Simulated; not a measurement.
# The cost of calculations on C5H6BCl

C5H6BCl (SMILES BC1=CC=CC1Cl) has 13 atoms, and is taken here as neutral and with spin multiplicity 1. A run at the r²SCAN-D4/def2-SVP level (132 basis functions) needed 2.9 s, on 2 threads of an Arm Neoverse V2.

Neighbour distances include: C–Cl 1.79 Å, C–C 1.34 to 1.51 Å, B–C 1.53 Å, C–H 1.07 to 1.09 Å. Single points, computed with an electronic-structure code. Each run used 2 threads of an Arm Neoverse V2.
- r²SCAN-D4 (def2-SVP, 132 functions; no search from other starts): 2.9 s; energy −678.66481 hartree, HOMO–LUMO gap 3.09 eV
- HF (STO-3G, 45 functions): 0.22 s; energy −669.40947 hartree

No ratio is drawn from the two times, since the runs differ in settings.

The r²SCAN-D4/def2-SVP run was launched with `dft run input.yaml --threads 2 --pin off --max-ram 5220MiB --events-out events.jsonl --progress --plain --runs-dir runs`.

Times are wall-clock times, each measured once on a shared host, where other jobs can slow it. The times of the program are those of a development build of December 2026. Unless noted, its times include a search for a lower state from other starts. Results belong to these settings; their convergence is not shown here.
